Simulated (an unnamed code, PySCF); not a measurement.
# How long does CCSD(T) take for C4H8ClF?

C4H8ClF (SMILES CC(C)(F)CCl) has 14 atoms, and is taken here as neutral and with spin multiplicity 1. A run at the CCSD(T)/def2-SVP level (128 basis functions) needed 25 s in the unnamed code, on 2 threads of an Intel Xeon at 2.7 GHz.

Neighbour distances: C–Cl 1.80 Å, C–F 1.42 Å, C–C 1.52 to 1.54 Å, C–H 1.11 Å. Single points, computed with the unnamed code. Each run used 2 threads of an Intel Xeon at 2.7 GHz.
- MP2 (def2-TZVPP, 309 functions; 10 frozen orbitals): 12 s; energy −716.32621 hartree, correlation energy −1.13703 hartree
- CCSD(T) (def2-SVP, 128 functions; 10 frozen orbitals): 25 s; energy −715.71721 hartree, correlation energy −0.98212 hartree

No ratio is drawn from the two times, since the runs differ in settings.

Another geometry was used too. Neighbour distances: C–Cl 1.77 Å, C–F 1.40 Å, C–C 1.52 to 1.53 Å, C–H 1.09 Å. TDDFT calculation with polarisability, computed with PySCF 2.14.0 (with in-house routines). Settings: def2-SVPD (194 functions); density fitting; PBE0 (6 singlets and 2 triplets). Result: lowest singlet excitation 7.45 eV, HOMO–LUMO gap 9.08 eV.

Neighbour distances: C–Cl 1.77 Å, C–F 1.40 Å, C–C 1.52 to 1.53 Å, C–H 1.09 Å. Single point, run with the unnamed code. Settings: def2-SVP (128 functions); no search from other starts. r²SCAN-D4 took 2.2 s on 2 threads of an Intel Xeon at 2.7 GHz. Result: energy −716.78777 hartree.

The CCSD(T)/def2-SVP run was launched with `dft run input.yaml --threads 2 --pin off --max-ram 4350MiB --events-out events.jsonl --progress --plain --runs-dir runs`.

Each time is the wall time of a single run on a host shared with other jobs, which makes it rough. The times of the unnamed code are those of a development build of December 2026. Unless noted, its times include a search for a lower state from other starts. The results hold for the settings shown, and need not be converged.
